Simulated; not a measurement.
# C2H4FSn at 4 levels of theory: results, times and hardware

C2H4FSn has 8 atoms, and is taken here with a charge of +1 and with spin multiplicity 1. A run at the CCSD(T)/def2-SVP level (88 basis functions) took 12 s, on 1 thread of an Arm Neoverse V1. Every run below took under a minute.

Neighbour distances: Sn–C 2.15 Å, C–F 1.36 Å, C–C 1.53 Å, C–H 1.10 to 1.11 Å. Single points, run with an electronic-structure code. Settings: core potential. Each one ran with 1 thread of an Arm Neoverse V1.

| Method | Basis | Energy (hartree) | Correlation energy (hartree) | HOMO–LUMO gap (eV) | Wall time | Notes |
| --- | --- | --- | --- | --- | --- | --- |
| PBE0 | def2-TZVPD (206 functions) | −392.35491 | – | 4.02 | 12 s | also forces |
| MP2 | def2-TZVPP (199 functions) | −391.52835 | −0.86872 | – | 9.3 s | 7 frozen orbitals |
| CCSD(T) | def2-SVP (88 functions) | −391.02689 | −0.58737 | – | 12 s | 7 frozen orbitals |

No ratio to PBE0/def2-TZVPD is drawn for MP2/def2-TZVPP or CCSD(T)/def2-SVP, since the runs differ in settings.

Another geometry was used too. Neighbour distances: Sn–C 2.24 Å, C–F 1.36 Å, C–C 1.56 Å, C–H 1.10 to 1.12 Å. Single point, computed with an electronic-structure code. Settings: def2-SVP (88 functions); no search from other starts; core potential. r²SCAN-D4 took 2.7 s on 1 thread of an Arm Neoverse V1. Result: energy −392.30135 hartree.

The CCSD(T)/def2-SVP run was launched with `dft run input.yaml --threads 1 --pin off --max-ram 2610MiB --events-out events.jsonl --progress --plain --runs-dir runs`.

Each time is the wall time of a single run on a shared host, where other jobs can slow it. The program was a development build of December 2026, and later builds may differ in speed. Unless noted, its times include a search for a lower state from other starts. The results hold for the settings shown, and need not be converged.
